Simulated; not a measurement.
# How long does r²SCAN take for CH3OSSi?

CH3OSSi (SMILES C1=[S+][SiH2]O1) has 7 atoms, and is taken here with a charge of +1 and with spin multiplicity 1. A run at the r²SCAN-D4/def2-SVP level (79 basis functions) finished in 1.3 s, on 1 thread of an Intel Xeon Platinum 8488C (Sapphire Rapids). Every run below took under ten seconds.

Neighbour distances include: Si–S 2.32 Å, C–S 1.65 Å, Si–O 1.72 Å, C–O 1.30 Å. Single points, run with an electronic-structure code. Each run used 1 thread of an Intel Xeon Platinum 8488C (Sapphire Rapids).

| Method | Basis | Energy (hartree) | Wall time | Notes |
| --- | --- | --- | --- | --- |
| r²SCAN-D4 | def2-SVP (79 functions) | −802.12664 | 1.3 s | no search from other starts |
| HF | STO-3G (31 functions) | −791.60182 | 0.16 s |  |

No ratio is drawn from the two times, since the runs differ in settings.

The r²SCAN-D4/def2-SVP run was launched with `dft run input.yaml --threads 1 --pin off --max-ram 2610MiB --events-out events.jsonl --progress --plain --runs-dir runs`.

Times are wall-clock times, each measured once on a host shared with other jobs, which makes it rough. The program was a development build of December 2026, and later builds may differ in speed. Unless noted, its times include a search for a lower state from other starts. The results hold for the settings shown, and need not be converged.
